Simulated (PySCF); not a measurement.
# What PW91 and PBE0 cost for C8H12

C8H12 (SMILES C#CC=CCCCC) has 20 atoms, and is taken here as neutral and with spin multiplicity 1. An NMR calculation at the PBE0/pcSseg-1 level (196 basis functions) finished in 42 s in PySCF, on 1 thread of an Arm Neoverse V1. Every run below took under a minute.

Neighbour distances: C–C 1.20 to 1.53 Å, C–H 1.05 to 1.09 Å. NMR calculations, computed with PySCF 2.14.0 (with in-house routines). Settings: density fitting. Each one ran with 1 thread of an Arm Neoverse V1.

| Method | Basis | Mean C shielding (ppm) | Mean H shielding (ppm) | HOMO–LUMO gap (eV) | Wall time | Notes |
| --- | --- | --- | --- | --- | --- | --- |
| PW91 | 6-31G* (136 functions) | 127.8 | 29.96 | 4.22 | 30 s |  |
| PBE0 | pcSseg-1 (196 functions) | 115.5 | 29.42 | 6.17 | 42 s | also field gradients and fields on a grid |

No cost ratio is given, since the runs differ in settings.

Times are wall-clock times, each measured once on a host shared with other jobs, which makes it rough. Results belong to these settings; their convergence is not shown here.
